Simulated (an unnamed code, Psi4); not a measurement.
# How long does CCSD(T) take for SiN2H4Cl2?

SiN2H4Cl2 (SMILES N[Si](N)(Cl)Cl) has 9 atoms, and is taken here as neutral and with spin multiplicity 1. A run at the CCSD(T)/def2-TZVPP level (244 basis functions) took 2.8 min in the unnamed code, on 4 threads of an Intel Xeon at 2.5 GHz.

Neighbour distances: Si–Cl 2.06 Å, Si–N 1.69 Å, N–H 1.01 Å. Single points, computed with the unnamed code. Each one ran with 4 threads of an Intel Xeon at 2.5 GHz.

| Method | Basis | Energy (hartree) | Correlation energy (hartree) | HOMO–LUMO gap (eV) | Dipole (D) | Wall time | Notes |
| --- | --- | --- | --- | --- | --- | --- | --- |
| LDA | def2-TZVPP (244 functions) | −1317.04806 | – | 6.32 | – | 8.1 s |  |
| revPBE-D4 | def2-TZVPP (244 functions) | −1321.83613 | – | 6.33 | – | 11 s |  |
| B97M-V | def2-TZVPP (244 functions) | −1321.75475 | – | 7.01 | – | 17 s |  |
| r²SCAN-D4 | def2-TZVPP (244 functions) | −1321.94151 | – | 7.29 | 2.41 | 14 s | also forces |
| HSE06-D4 | def2-TZVPP (244 functions) | −1321.51292 | – | 7.88 | – | 15 s |  |
| PBE0-D4 | def2-TZVPP (244 functions) | −1321.54090 | – | 8.65 | – | 14 s |  |
| r²SCAN0-D4 | def2-TZVPP (244 functions) | −1321.91885 | – | 9.33 | – | 15 s |  |
| PBE-QIDH | def2-TZVPP (244 functions) | −1321.27224 | – | – | – | 16 s | 17 frozen orbitals |
| MP2 | def2-QZVPP (444 functions) | −1320.48565 | −1.00220 | – | – | 61 s | 17 frozen orbitals |
| RPA@PBE | def2-TZVPP (244 functions) | −1320.86841 | −1.48289 | – | – | 7.5 s | 17 frozen orbitals |
| CCSD(T) | def2-TZVPP (244 functions) | −1320.45084 | −1.00787 | – | – | 2.8 min | 17 frozen orbitals |

At the same numerical settings on the same kind of machine, PBE-QIDH/def2-TZVPP took about as long as B97M-V/def2-TZVPP, RPA@PBE/def2-TZVPP about 0.44 times as long and CCSD(T)/def2-TZVPP about 10 times as long. A ratio under one can come from fewer iterations or a quieter host. No ratio to B97M-V/def2-TZVPP is drawn for HSE06-D4/def2-TZVPP, PBE0-D4/def2-TZVPP or MP2/def2-QZVPP, because of different settings or possibly different loads on the hosts.

Neighbour distances: Si–Cl 2.06 Å, Si–N 1.69 Å, N–H 1.01 Å. Single points, computed with Psi4 1.11. Settings: density fitting. Each run used 2 threads of an AMD EPYC 9R45 (Zen 5).

| Method | Basis | Energy (hartree) | Correlation energy (hartree) | HOMO–LUMO gap (eV) | Dipole (D) | Notes |
| --- | --- | --- | --- | --- | --- | --- |
| PBE-D4 | def2-TZVPP (244 functions) | −1321.43045 | – | 6.31 | 2.37 |  |
| r²SCAN-D4 | def2-TZVPP (244 functions) | −1321.94144 | – | 7.29 | 2.41 |  |
| B3LYP-D4 | def2-TZVPP (244 functions) | −1322.14707 | – | 8.03 | 2.35 |  |
| MP2 | def2-QZVPP (444 functions) | −1320.48510 | −1.00187 | – | – | 17 frozen orbitals; density fitting for correlation |
| CCSD(T) | def2-TZVPP (244 functions) | −1320.45197 | −1.00916 | – | – | 17 frozen orbitals; density fitting for correlation |

No ratio to PBE-D4/def2-TZVPP is drawn for the higher levels, since the runs differ in settings.

The CCSD(T)/def2-TZVPP (unnamed code) run was launched with `dft run in.yaml --threads 4 --pin off --events-out ev --progress --plain --max-ram 10444MiB`.

Times are wall-clock times, each measured once on a shared host, where other jobs can slow it. The times of the unnamed code are those of a development build of December 2026. Unless noted, its times include a search for a lower state from other starts. The results hold for the settings shown, and need not be converged.
